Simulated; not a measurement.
# Timings for CH3BOTe: LDA, CCSD(T) and more

CH3BOTe (SMILES O=CB[TeH]) has 7 atoms, and is taken here as neutral and with spin multiplicity 1. A run at the CCSD(T)/def2-TZVPP level (185 basis functions) took 3.2 min, on 2 threads of an Arm Neoverse N1. Every run below took under five minutes.

Neighbour distances include: B–Te 2.10 Å, C–O 1.21 Å, B–C 1.57 Å, Te–H 1.66 Å. Single points, computed with an electronic-structure code. Settings: core potential. Hardware for each run: 2 threads of an Arm Neoverse N1.

| Method | Basis | Energy (hartree) | Correlation energy (hartree) | HOMO–LUMO gap (eV) | Dipole (D) | Wall time | Notes |
| --- | --- | --- | --- | --- | --- | --- | --- |
| LDA | def2-TZVPP (185 functions) | −406.46136 | – | 2.43 | – | 2.3 s |  |
| BLYP-D4 | def2-TZVPP (185 functions) | −407.96478 | – | 2.67 | – | 4.0 s |  |
| B97M-V | def2-TZVPP (185 functions) | −408.01909 | – | 3.33 | – | 18 s |  |
| r²SCAN-D4 | def2-TZVPP (185 functions) | −408.06727 | – | 3.12 | 2.55 | 10 s | also forces |
| HSE06-D4 | def2-TZVPP (185 functions) | −407.87990 | – | 4.23 | – | 6.0 s |  |
| PBE0-D4 | def2-TZVPP (185 functions) | −407.88924 | – | 5.02 | – | 5.5 s |  |
| r²SCANh-D4 | def2-TZVPP (185 functions) | −408.04729 | – | 4.02 | – | 9.5 s |  |
| B2PLYP | def2-TZVPP (185 functions) | −407.75462 | – | – | – | 11 s | 7 frozen orbitals |
| MP2 | def2-QZVPP (343 functions) | −407.34831 | −1.14283 | – | – | 31 s | 7 frozen orbitals |
| RPA@PBE | def2-TZVPP (185 functions) | −407.53138 | −1.38558 | – | – | 15 s | 7 frozen orbitals |
| CCSD(T) | def2-TZVPP (185 functions) | −407.17654 | −0.97898 | – | – | 3.2 min | 7 frozen orbitals |

With matching settings and hardware, B2PLYP/def2-TZVPP took about 4.8 times as long as LDA/def2-TZVPP, RPA@PBE/def2-TZVPP about 6.3 times and CCSD(T)/def2-TZVPP about 83 times. No ratio to LDA/def2-TZVPP is drawn for r²SCAN-D4/def2-TZVPP or MP2/def2-QZVPP, since the runs differ in settings.

The CCSD(T)/def2-TZVPP run was launched with `dft run in.yaml --threads 2 --pin off --events-out ev --progress --plain --max-ram 4352MiB`.

Each time is the wall time of a single run on a host shared with other jobs, which makes it rough. The program was a development build of December 2026, and later builds may differ in speed. Unless noted, its times include a search for a lower state from other starts. Results belong to these settings; their convergence is not shown here.
